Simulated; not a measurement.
# Timings for Li2Si2Sb3Cl: PBE and r²SCAN

The system is a crystal of composition Li2Si2Sb3Cl. A run at the r²SCAN level (8 atoms, 8×8×4 k mesh) finished in 8.9 min, on 1 thread of an Arm Neoverse V2. Every run below took under ten minutes.

Cell: 8 atoms, space group Pmm2, edges of 4.059, 4.307 and 12.417 Å, angles of 90°, 27.13 Å³ per atom. Single points with forces and stress, run with an electronic-structure code. Settings: no spin polarisation. Hardware for each run: 1 thread of an Arm Neoverse V2.

| Method | Basis | k mesh | Gap (eV) | Pressure (GPa) | Largest force (eV/Å) | Wall time | Notes |
| --- | --- | --- | --- | --- | --- | --- | --- |
| PBE | PAW, 420 eV | 6×6×2 | none | 0.0 | 0.077 | 19 s |  |
| r²SCAN | PAW, 500 eV | 8×8×4 | none | −1.0 | 0.207 | 8.9 min | also bands on a path, DOS, Bader charges and populations |

No ratio is drawn from the two times, since the runs differ in settings.

The r²SCAN run was launched with `dft run input.yaml --threads 1 --pin off --max-ram 2560MiB --backend cpu --events-out ev --progress --plain --runs-dir out`.

Each time is the wall time of a single run on a host shared with other jobs, which makes it rough. The times of the program are those of a development build of December 2026. The results hold for the settings shown, and need not be converged.
